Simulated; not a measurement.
# The cost of calculations on Sn35Se37

The system is a supercell of composition Sn35Se37 with a charge of +1 per cell. A run at the HSE06 level (72 atoms, 1×1×1 shifted k mesh) took 2.4 min, on one NVIDIA H100 GPU and 4 threads of an AMD EPYC 7R13 (Zen 3), building on an earlier run.

Cell: 72 atoms, edges of 11.812, 12.624 and 13.676 Å, angles of 90°, 28.32 Å³ per atom. Single points with forces, computed with an electronic-structure code. Settings: spin-polarised; total moment held. Hardware for each run: one NVIDIA H100 GPU and 4 threads of an AMD EPYC 7R13 (Zen 3).

| Method | Basis | k mesh | Gap (eV) | Largest force (eV/Å) | Net moment (μB) | Wall time | Notes |
| --- | --- | --- | --- | --- | --- | --- | --- |
| PBE | PAW (an earlier set), 420 eV | 2×2×2 shifted | 0.11 | 0.075 | 1.00 | 56 s | started from an earlier run; also populations, field gradients and analysis of states |
| r²SCAN | PAW (an earlier set), 500 eV | 1×1×1 shifted | 0.27 | 0.311 | 1.00 | 8.8 s |  |
| HSE06 | PAW (an earlier set), 420 eV | 1×1×1 shifted | – | 0.455 | – | 2.4 min | started from an earlier run; also populations, field gradients and analysis of states |

No ratio to PBE is drawn for r²SCAN or HSE06, since the runs differ in settings. At one k point in this cell, the results of HSE06 may be off.

Times are wall-clock times, each measured once on a shared host, where other jobs can slow it. Other jobs may have used the GPU too. The times of the program are those of a development build of December 2026. With spin, its times can include a search for a lower state. Gaps lie between the cell's highest filled and lowest empty level on the k mesh. Results belong to these settings; their convergence is not shown here.
